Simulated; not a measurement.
# InBSiH6O at 2 levels of theory: results, times and hardware

InBSiH6O has 10 atoms, and is taken here as neutral and with spin multiplicity 3, which need not be its ground state. A run at the RPA@PBE0/def2-TZVPD level (230 basis functions) took 46 s, on 4 threads of an Arm Neoverse V2. Every run below took under a minute.

Neighbour distances include: In–Si 3.10 Å, In–B 2.47 Å, B–Si 2.13 Å, B–O 1.41 Å. Single points, computed with an electronic-structure code. Settings: unrestricted; core potential. Hardware for each run: 4 threads of an Arm Neoverse V2.

| Method | Basis | Energy (hartree) | Correlation energy (hartree) | Wall time | Notes |
| --- | --- | --- | --- | --- | --- |
| revPBE0-D3(BJ) | def2-SVPD (147 functions) | −582.99342 | – | 32 s |  |
| RPA@PBE0 | def2-TZVPD (230 functions) | −582.79971 | −1.12738 | 46 s | 11 frozen orbitals; scalar-relativistic |

No cost ratio is given, since the runs differ in settings.

The RPA@PBE0/def2-TZVPD run was launched with `dft run in.yaml --threads 4 --pin off --events-out ev --progress --plain --max-ram 10444MiB`.

Each time is the wall time of a single run on a shared host, where other jobs can slow it. The program was a development build of December 2026, and later builds may differ in speed. Unless noted, its times include a search for a lower state from other starts. The results hold for the settings shown, and need not be converged.
